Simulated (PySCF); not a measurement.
# What ωB97X-D and PBE0 cost for C7H13NSi

C7H13NSi (SMILES C=C1CCC1=CC[SiH2]N) has 22 atoms, and is taken here as neutral and with spin multiplicity 1. An NMR calculation at the PBE0/pcSseg-1 level (225 basis functions) needed 88 s in PySCF, on 1 thread of an Arm Neoverse N1. Every run below took under five minutes.

Neighbour distances include: Si–N 1.73 Å, Si–C 1.89 Å, C–C 1.34 to 1.55 Å, Si–H 1.50 Å. NMR calculations, run with PySCF 2.14.0 (with in-house routines). Settings: pcSseg-1 (225 functions); density fitting. Each one ran with 1 thread of an Arm Neoverse N1.

| Method | Mean C shielding (ppm) | Mean H shielding (ppm) | HOMO–LUMO gap (eV) | Wall time | Notes |
| --- | --- | --- | --- | --- | --- |
| PBE0 | 95.1 | 28.02 | 5.24 | 88 s | continuum solvent, tetrahydrofuran |
| ωB97X-D | 95.3 | 28.28 | 8.71 | 1.9 min |  |

No ratio is drawn from the two times, since the runs differ in settings.

Times are wall-clock times, each measured once on a host shared with other jobs, which makes it rough. The results hold for the settings shown, and need not be converged.
